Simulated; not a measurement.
# C3H5NO: results and run times by method

C3H5NO has 10 atoms, and is taken here with a charge of +1 and with spin multiplicity 2. A run at the revPBE0-D3(BJ)/cc-pVTZ-DK level (220 basis functions) finished in 8.0 s, on 2 threads of an Arm Neoverse V1.

Neighbour distances include: C–O 1.46 Å, C–N 1.32 to 1.57 Å, C–C 1.51 to 1.57 Å, O–H 1.01 Å. The geometry need not be a minimum. Single point, computed with an electronic-structure code. Settings: cc-pVTZ-DK (220 functions); unrestricted. revPBE0-D3(BJ) took 8.0 s on 2 threads of an Arm Neoverse V1. Result: energy −246.97837 hartree.

Another geometry was used too. Neighbour distances include: C–O 1.23 Å, C–N 1.23 to 1.66 Å, C–C 1.38 to 1.71 Å, O–H 0.96 Å. The geometry need not be a minimum. Single point with forces, run with an electronic-structure code. Settings: aug-pcseg-2 (345 functions); unrestricted; density fitting. B97M-V took 43 s on 2 threads of an Arm Neoverse V1. Result: energy −246.88453 hartree.

The revPBE0-D3(BJ)/cc-pVTZ-DK run was launched with `dft run in.yaml --threads 2 --pin off --events-out ev --progress --plain --max-ram 4352MiB`.

Each time is the wall time of a single run on a host shared with other jobs, which makes it rough. The times of the program are those of a development build of December 2026. Unless noted, its times include a search for a lower state from other starts. The results hold for the settings shown, and need not be converged.
